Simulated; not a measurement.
Li3 at 10 levels of theory: results, times and hardware

Li3 has 3 atoms, and is taken here with a charge of −1 and with spin multiplicity 3, which need not be its ground state. A run at the CCSD(T)/def2-TZVPPD level (66 basis functions) took 0.80 s, on 4 threads of an Arm Neoverse V2, building on an earlier run.

Neighbour distances: Li–Li 3.10 Å. No bond of normal length joins Li2 and Li, which come within 3.45 Å. Single points, computed with an electronic-structure code. Settings: unrestricted; no search from other starts. Each one ran with 4 threads of an Arm Neoverse V2.

Method   Basis                       Energy (hartree)  Correlation energy (hartree)  Wall time  Notes
BLYP     def2-TZVPD (51 functions)   −22.50356         –                             0.40 s     started from an earlier run
PBE      def2-TZVPD (51 functions)   −22.45177         –                             0.45 s     started from an earlier run
r²SCAN   def2-TZVPD (51 functions)   −22.50242         –                             1.2 s      started from an earlier run
HF       STO-3G (15 functions)       −21.93105         –                             0.05 s
LC-ωPBE  def2-TZVPD (51 functions)   −22.47742         –                             0.75 s     started from an earlier run
ωB97M-V  def2-TZVPD (51 functions)   −22.46655         –                             2.8 s      started from an earlier run
ωB97X-V  def2-TZVPD (51 functions)   −22.49198         –                             1.8 s      started from an earlier run
MP2      def2-TZVPD (51 functions)   −22.43320         −0.10244                      0.10 s     no frozen orbitals; started from an earlier run
RPA@PBE  def2-TZVPD (51 functions)   −22.59612         −0.29158                      0.50 s     no frozen orbitals; started from an earlier run
CCSD(T)  def2-TZVPPD (66 functions)  −22.46992         −0.13674                      0.80 s     no frozen orbitals; started from an earlier run

No ratio to PBE/def2-TZVPD is drawn for the higher levels, because of different settings or a start from an earlier run. The highest filled level lies above zero in at least one run, where the extra charge is then held only by the finite basis. ⟨S²⟩ of the unrestricted determinant reaches 2.59, against 2.00 for a pure spin state. The T1 diagnostic reaches 0.088, so coupled cluster is less dependable here than usual.

The CCSD(T)/def2-TZVPPD run was launched with:
    dft run in.yaml --threads 4 --pin off --events-out ev --progress --plain --max-ram 3916MiB

Times are wall-clock times, each measured once on a host shared with other jobs, which makes it rough. The program was a development build of December 2026, and later builds may differ in speed. The results hold for the settings shown, and need not be converged.
